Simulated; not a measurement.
# What PBE and r²SCAN cost for P16

The system is a slab of composition P16. A relaxation of the atoms and part of the cell at the r²SCAN level (16 atoms, 8×10×1 k mesh) needed 2.3 min, on 8 threads of an Intel Xeon 6975P-C (Granite Rapids). Every run below took under five minutes.

Starting cell: 16 atoms, edges of 4.374, 3.313 and 53.839 Å, angles of 90°. Relaxations of the atoms and part of the cell, computed with an electronic-structure code. Settings: an 8×10×1 k mesh; no spin polarisation.
- LDA (plane waves to 420 eV with PAW): 1.8 min on 8 threads of an Arm Neoverse V1; gap 0.09 eV
- PBE (plane waves to 420 eV with PAW): 2.1 min on 8 threads of an Arm Neoverse V1; gap 0.34 eV
- r²SCAN (plane waves to 500 eV with PAW): 2.3 min on 8 threads of an Intel Xeon 6975P-C (Granite Rapids); gap 0.47 eV

No ratio to PBE is drawn for r²SCAN, since the runs differ in hardware and settings.

The r²SCAN run was launched with `dft run input.yaml --threads 8 --pin off --max-ram 16384MiB --backend cpu --events-out ev --progress --plain --runs-dir out`.

Each time is the wall time of a single run on a host shared with other jobs, which makes it rough. The program was a development build of December 2026, and later builds may differ in speed. Gaps lie between the cell's highest filled and lowest empty level on the k mesh. Results belong to these settings; their convergence is not shown here.
